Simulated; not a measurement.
Mg4O4: results and run times by method

Mg4O4 has 8 atoms, and is taken here with a charge of −1 and with spin multiplicity 2. A run at the RPA@PBE/def2-TZVPD level (300 basis functions) took 81 s, on 4 threads of an Arm Neoverse V2, building on an earlier run. Every run below took under five minutes.

Neighbour distances: Mg–O 1.80 to 1.83 Å. Single points, run with an electronic-structure code. Settings: def2-TZVPD (300 functions); unrestricted; no search from other starts; started from an earlier run. Hardware for each run: 4 threads of an Arm Neoverse V2.

Method   Energy (hartree)  Correlation energy (hartree)  Wall time  Notes
PBE-D4   −1100.81445       –                             3.4 min    also forces
MP2      −1099.96867       −1.73334                      3.5 min    8 frozen orbitals
RPA@PBE  −1100.82031       −2.73617                      81 s       8 frozen orbitals

No ratio to PBE-D4 is drawn for MP2 or RPA@PBE, since the runs differ in settings. ⟨S²⟩ of the unrestricted determinant reaches 0.93, against 0.75 for a pure spin state.

The RPA@PBE run was launched with:
    dft run in.yaml --threads 4 --pin off --events-out ev --progress --plain --max-ram 4787MiB

Times are wall-clock times, each measured once on a host shared with other jobs, which makes it rough. The program was a development build of December 2026, and later builds may differ in speed. The results hold for the settings shown, and need not be converged.
